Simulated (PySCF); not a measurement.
# How long does G₀W₀@PBE0 take for ZnF2?

The system is ZnF2 in a periodic box. A run at the G₀W₀@PBE0 level (3 atoms, 1×1×1 k mesh) needed 28 s in PySCF, on 2 threads of an Intel Xeon at 2.7 GHz, building on an earlier run. Every run below took under a minute.

Cell: 3 atoms, edges of 12.000, 11.000 and 11.000 Å, angles of 90°. Single points, run with PySCF 2.14.0. Settings: Gaussian basis 6-31g* (all-electron); a 1×1×1 k mesh; no spin polarisation; integrals read from an earlier run. Each one ran with 2 threads of an Intel Xeon at 2.7 GHz.
- RPA@PBE (7 frozen bands; time includes a second solve with a finite-size correction): 37 s; correlation energy −8.001 eV/atom
- G₀W₀@PBE0 (7 frozen bands): 28 s; gap 12.88 eV

No cost ratio is given, because of a start from an earlier run. The 12.88 eV of G₀W₀@PBE0 is a quasiparticle gap; its starting point has 8.25 eV.

The G₀W₀@PBE0 run was launched with `OMP_NUM_THREADS=2 python -u run.py > log`.

Each time is the wall time of a single run on a shared host, where other jobs can slow it. Gaps lie between the cell's highest filled and lowest empty level on the k mesh. The results hold for the settings shown, and need not be converged.
